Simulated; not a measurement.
The cost of calculations on BSiH5O

BSiH5O (SMILES [BH][OH+][SiH3]) has 8 atoms, and is taken here with a charge of +1 and with spin multiplicity 2. A run at the CCSD(T)/def2-SVP level (71 basis functions) finished in 3.6 s, on 1 thread of an Intel Xeon 6975P-C (Granite Rapids). Every run below took under ten seconds.

Neighbour distances include: Si–O 1.89 Å, B–O 1.41 Å, Si–H 1.47 to 1.48 Å, O–H 0.98 Å. Single points, computed with an electronic-structure code. Settings: unrestricted. Each one ran with 1 thread of an Intel Xeon 6975P-C (Granite Rapids).

Method   Basis                       Energy (hartree)  Correlation energy (hartree)  Wall time  Notes
PBE0     def2-TZVPD (165 functions)  −392.04372        –                             4.5 s      also forces
MP2      def2-TZVPP (174 functions)  −391.59427        −0.42706                      2.5 s      7 frozen orbitals
CCSD(T)  def2-SVP (71 functions)     −391.32835        −0.38814                      3.6 s      7 frozen orbitals

No ratio to PBE0/def2-TZVPD is drawn for MP2/def2-TZVPP or CCSD(T)/def2-SVP, since the runs differ in settings.

Another geometry was used too. Neighbour distances include: Si–O 1.91 Å, B–O 1.35 Å, Si–H 1.45 to 1.46 Å, O–H 0.98 Å. Single point, computed with an electronic-structure code. Settings: def2-SVP (71 functions); unrestricted; no search from other starts. r²SCAN-D4 took 1.2 s on 1 thread of an Intel Xeon 6975P-C (Granite Rapids). Result: energy −391.97871 hartree.

The CCSD(T)/def2-SVP run was launched with:
    dft run input.yaml --threads 1 --pin off --max-ram 2610MiB --events-out events.jsonl --progress --plain --runs-dir runs

Each time is the wall time of a single run on a shared host, where other jobs can slow it. The program was a development build of December 2026, and later builds may differ in speed. Unless noted, its times include a search for a lower state from other starts. Results belong to these settings; their convergence is not shown here.
